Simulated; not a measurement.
# What PBE and CCSD(T) cost for BSiH2Br

BSiH2Br has 5 atoms, and is taken here as neutral and with spin multiplicity 1. A run at the CCSD(T)/def2-TZVPP level (149 basis functions) finished in 29 s, on 2 threads of an Arm Neoverse V1.

Neighbour distances: B–Br 1.89 Å, B–Si 1.82 Å, Si–H 1.70 Å, B–H 1.33 Å. Single points, computed with an electronic-structure code. Settings: def2-TZVPP (149 functions). Hardware for each run: 2 threads of an Arm Neoverse V1.
- PBE-D4: 1.8 s; energy −2889.10525 hartree
- r²SCAN-D4: 4.0 s; energy −2889.61625 hartree
- B3LYP-D4: 2.8 s; energy −2889.73350 hartree
- PBE0-D4: 2.7 s; energy −2889.22363 hartree, HOMO–LUMO gap 5.21 eV
- ωB97M-V: 9.5 s; energy −2889.49698 hartree
- CCSD(T) (15 frozen orbitals): 29 s; energy −2887.70597 hartree, correlation energy −0.54900 hartree

At the same numerical settings on the same kind of machine, r²SCAN-D4 took about 2.2 times as long as PBE-D4, ωB97M-V about 5.3 times and CCSD(T) about 16 times.

The CCSD(T) run was launched with `dft run in.yaml --threads 2 --pin off --events-out ev --progress --plain --max-ram 4352MiB`.

Each time is the wall time of a single run on a host shared with other jobs, which makes it rough. The program was a development build of December 2026, and later builds may differ in speed. Unless noted, its times include a search for a lower state from other starts. Results belong to these settings; their convergence is not shown here.
